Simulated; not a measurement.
# Ga9P9 at 5 levels of theory: results, times and hardware

Ga9P9 has 18 atoms, and is taken here as neutral and with spin multiplicity 1. A run at the RPA@PBE/def2-SVP level (450 basis functions) took 15 s, on one NVIDIA H100 GPU and 2 threads of an AMD EPYC 7R13 (Zen 3), building on an earlier run.

Neighbour distances: Ga–Ga 2.63 to 2.84 Å, Ga–P 2.35 to 2.79 Å, P–P 2.21 to 2.30 Å. Single points, run with an electronic-structure code. Settings: def2-SVP (450 functions); no search from other starts; started from an earlier run. Each run used one NVIDIA H100 GPU and 2 threads of an AMD EPYC 7R13 (Zen 3).

| Method | Energy (hartree) | Correlation energy (hartree) | HOMO–LUMO gap (eV) | Dipole (D) | Wall time | Notes |
| --- | --- | --- | --- | --- | --- | --- |
| PBE-D4 | −20389.26500 | – | 0.70 | 2.42 | 11 s | density fitting; also forces |
| r²SCAN-D4 | −20392.88739 | – | 0.83 | – | 7.5 s | density fitting |
| PBE0-D4 | −20389.80446 | – | 1.90 | – | 13 s | density fitting |
| MP2 | −20375.89767 | −3.05615 | – | – | 15 s | 126 frozen orbitals |
| RPA@PBE | −20376.91530 | −4.38595 | – | – | 15 s | 126 frozen orbitals |

No ratio to PBE-D4 is drawn for the higher levels, since the runs differ in settings.

The RPA@PBE run was launched with `dft run in.yaml --threads 2 --pin off --events-out ev --progress --plain --max-ram 32768MiB --backend cuda --devices 0, --max-vram 18GiB`.

Each time is the wall time of a single run on a shared host, where other jobs can slow it. Other jobs may have used the GPU too. The times of the program are those of a development build of December 2026. Results belong to these settings; their convergence is not shown here.
